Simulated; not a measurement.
# How long does HSE06 take for Hf31CrO64?

The system is a supercell of composition Hf31CrO64. A run at the HSE06 level (96 atoms, 1×1×1 shifted k mesh) finished in 59 s, on one NVIDIA GB200 GPU and 8 threads of an Arm Neoverse V2.

Cell: 96 atoms, edges of 10.192, 10.353 and 10.541 Å, angles of 90°, 99.6° and 90°, 11.42 Å³ per atom. Single point with forces, populations and analysis of states, computed with an electronic-structure code. Settings: plane waves to 420 eV with PAW; a 1×1×1 shifted k mesh; no spin polarisation; symmetry off. HSE06 took 59 s on one NVIDIA GB200 GPU and 8 threads of an Arm Neoverse V2. Result: gap 2.96 eV, largest force 0.312 eV/Å.

Starting cell: 96 atoms, edges of 10.192, 10.353 and 10.541 Å, angles of 90°, 99.6° and 90°, 11.42 Å³ per atom. Its atoms' positions may differ from those above. Relaxation of the atoms, computed with an electronic-structure code. Further output: populations. Settings: plane waves to 420 eV with PAW; a 1×1×1 shifted k mesh; spin-polarised; symmetry off. PBEsol took 10 s on one NVIDIA GB200 GPU and 8 threads of an Arm Neoverse V2. Result: gap 0.78 eV, net moment 2.00 μB.

The HSE06 run was launched with `dft run in.yaml --threads 8 --pin off --max-ram 118750MiB --runs-dir r --events-out ev --progress --plain --backend cuda --devices 0, --max-vram 170GiB`.

Each time is the wall time of a single run on a shared host, where other jobs can slow it. Other jobs may have used the GPU too. The program was a development build of December 2026, and later builds may differ in speed. With spin, its times can include a search for a lower state. Gaps lie between the cell's highest filled and lowest empty level on the k mesh. Results belong to these settings; their convergence is not shown here.
